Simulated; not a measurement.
# The cost of calculations on CH5ClSi

CH5ClSi has 8 atoms, and is taken here as neutral and with spin multiplicity 1. A run at the CCSD(T)/def2-TZVPP level (185 basis functions) needed 81 s, on 2 threads of an Arm Neoverse V1. Every run below took under five minutes.

Neighbour distances: Si–Cl 1.99 Å, C–Cl 1.85 Å, Cl–H 1.45 Å, C–H 1.09 Å. No bond of normal length joins CH4ClSi and H, which come within 1.86 Å. Single points, computed with an electronic-structure code. Settings: def2-TZVPP (185 functions). Each one ran with 2 threads of an Arm Neoverse V1.

| Method | Energy (hartree) | Correlation energy (hartree) | HOMO–LUMO gap (eV) | Wall time | Notes |
| --- | --- | --- | --- | --- | --- |
| PBE-D4 | −790.11664 | – | – | 2.6 s |  |
| r²SCAN-D4 | −790.40604 | – | – | 4.8 s |  |
| B3LYP-D4 | −790.53506 | – | – | 3.0 s |  |
| PBE0-D4 | −790.15842 | – | 2.59 | 3.3 s |  |
| ωB97M-V | −790.37976 | – | – | 12 s |  |
| CCSD(T) | −789.45269 | −0.65848 | – | 81 s | 11 frozen orbitals |

With matching settings and hardware, r²SCAN-D4 took about 1.9 times as long as PBE-D4, ωB97M-V about 4.7 times and CCSD(T) about 31 times. The T1 diagnostic reaches 0.065, so coupled cluster is less dependable here than usual.

The CCSD(T) run was launched with `dft run in.yaml --threads 2 --pin off --events-out ev --progress --plain --max-ram 4352MiB`.

Times are wall-clock times, each measured once on a shared host, where other jobs can slow it. The program was a development build of December 2026, and later builds may differ in speed. Unless noted, its times include a search for a lower state from other starts. The results hold for the settings shown, and need not be converged.
